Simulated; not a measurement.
Timings for Cr2N2: PBE, PBE0 and more

Cr2N2 has 4 atoms, and is taken here with a charge of −1 and with spin multiplicity 2. A run at the PBE0-D4/def2-TZVPD level (170 basis functions) finished in 6.0 s, on 4 threads of an Arm Neoverse V2, building on an earlier run.

Neighbour distances: Cr–Cr 1.72 Å, Cr–N 1.95 Å, N–N 1.26 Å. Single points, run with an electronic-structure code. Settings: def2-TZVPD (170 functions); unrestricted; no search from other starts; started from an earlier run. Hardware for each run: 4 threads of an Arm Neoverse V2.

Method     Energy (hartree)  Wall time
PBE-D4     −2197.89744       14 s
r²SCAN-D4  −2198.32087       11 s
PBE0-D4    −2197.82960       6.0 s

No ratio to PBE-D4 is drawn for r²SCAN-D4 or PBE0-D4, because of a start from an earlier run. The highest filled level lies above zero in at least one run, where the extra charge is then held only by the finite basis. ⟨S²⟩ of the unrestricted determinant reaches 3.77, against 0.75 for a pure spin state.

The PBE0-D4 run was launched with:
    dft run in.yaml --threads 4 --pin off --events-out ev --progress --plain --max-ram 3916MiB

Times are wall-clock times, each measured once on a host shared with other jobs, which makes it rough. The times of the program are those of a development build of December 2026. The results hold for the settings shown, and need not be converged.
